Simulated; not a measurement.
# SiNH2OBrF at 2 levels of theory: results, times and hardware

SiNH2OBrF (SMILES N[Si]([O])(F)Br) has 7 atoms, and is taken here as neutral and with spin multiplicity 2. A run at the CCSD(T)/def2-SVP level (102 basis functions) took 64 s, on 2 threads of an Arm Neoverse V2. Every run below took under five minutes.

Neighbour distances include: Si–Br 2.19 Å, Si–F 1.61 Å, Si–O 1.64 Å, Si–N 1.71 Å. Single points, computed with an electronic-structure code. Settings: unrestricted. Hardware for each run: 2 threads of an Arm Neoverse V2.

| Method | Basis | Energy (hartree) | Correlation energy (hartree) | Wall time | Notes |
| --- | --- | --- | --- | --- | --- |
| MP2 | def2-TZVPP (211 functions) | −3092.56862 | −1.03104 | 29 s | 17 frozen orbitals |
| CCSD(T) | def2-SVP (102 functions) | −3091.66523 | −0.85680 | 64 s | 17 frozen orbitals |

No cost ratio is given, since the runs differ in settings.

The CCSD(T)/def2-SVP run was launched with `dft run input.yaml --threads 2 --pin off --max-ram 4350MiB --events-out events.jsonl --progress --plain --runs-dir runs`.

Times are wall-clock times, each measured once on a host shared with other jobs, which makes it rough. The program was a development build of December 2026, and later builds may differ in speed. Unless noted, its times include a search for a lower state from other starts. The results hold for the settings shown, and need not be converged.
